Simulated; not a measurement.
# The cost of calculations on C4H9GeOP

C4H9GeOP (SMILES [PH2][GeH2][O]C1C=CC1) has 16 atoms, and is taken here as neutral and with spin multiplicity 1. A run at the r²SCAN-D4/def2-SVP level (165 basis functions) took 2.8 s, on 4 threads of an Arm Neoverse V1. Every run below took under ten seconds.

Neighbour distances include: Ge–P 2.31 Å, Ge–O 1.76 Å, C–O 1.40 Å, C–C 1.33 to 1.56 Å. Single points, computed with an electronic-structure code. Each one ran with 4 threads of an Arm Neoverse V1.

| Method | Basis | Energy (hartree) | Wall time | Notes |
| --- | --- | --- | --- | --- |
| r²SCAN-D4 | def2-SVP (165 functions) | −2650.66022 | 2.8 s | no search from other starts |
| HF | STO-3G (61 functions) | −2617.33791 | 0.30 s |  |

No cost ratio is given, since the runs differ in settings.

The r²SCAN-D4/def2-SVP run was launched with `dft run input.yaml --threads 4 --pin off --max-ram 7830MiB --events-out events.jsonl --progress --plain --runs-dir runs`.

Times are wall-clock times, each measured once on a host shared with other jobs, which makes it rough. The program was a development build of December 2026, and later builds may differ in speed. Unless noted, its times include a search for a lower state from other starts. Results belong to these settings; their convergence is not shown here.
